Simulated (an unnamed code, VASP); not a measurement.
# How long does HSE06 take for TaSeS?

The system is a crystal of composition TaSeS. A relaxation of cell and atoms at the HSE06 level (3 atoms, 6×6×4 k mesh) finished in 2.8 min in the unnamed code, on one NVIDIA H100 GPU and 2 threads of an AMD EPYC 7R13 (Zen 3).

Starting cell: 3 atoms, space group P3m1, edges of 3.433, 3.433 and 6.400 Å, angles of 90°, 90° and 120°, 21.78 Å³ per atom. Relaxations of cell and atoms, computed with the unnamed code. Settings: no spin polarisation.
- PBE-D3(BJ) (plane waves to 420 eV with PAW; 12×12×6 mesh): 25 s on 2 threads of an Intel Xeon 6975P-C (Granite Rapids); relaxed volume 19.64 Å³/atom, no gap
- r²SCAN (plane waves to 500 eV with PAW; 12×12×8 mesh; also fields on a grid): 4.2 min on 1 thread of an Arm Neoverse V2; relaxed volume 21.83 Å³/atom, no gap
- HSE06 (plane waves to 420 eV with PAW; 6×6×4 mesh; also fields on a grid): 2.8 min on one NVIDIA H100 GPU and 2 threads of an AMD EPYC 7R13 (Zen 3); relaxed volume 22.54 Å³/atom, no gap

No ratio to PBE-D3(BJ) is drawn for r²SCAN or HSE06, since the runs differ in hardware and settings.

The cell is the same as at the start above. Single points with forces and stress, computed with VASP 6.6.1. Settings: no spin polarisation.
- PBE (plane waves to 520 eV with PAW (S, Se, Ta_pv); 9×9×4 mesh): no gap, pressure −0.3 GPa, largest force 0.162 eV/Å
- r²SCAN (plane waves to 550 eV with PAW (S, Se, Ta_pv); 6×6×4 mesh; also fields on a grid): no gap, pressure −1.5 GPa, largest force 0.520 eV/Å
- PBE0 (plane waves to 400 eV with PAW (S, Se, Ta_pv); 6×6×4 mesh): no gap, pressure −3.3 GPa, largest force 0.717 eV/Å

Each step of the PBE0 run was launched with `mpirun -np 1 vasp_std > vasp.out`.

Each time is the wall time of a single run on a shared host, where other jobs can slow it. Other jobs may have used the GPU too. The times of the unnamed code are those of a development build of December 2026. The results hold for the settings shown, and need not be converged.
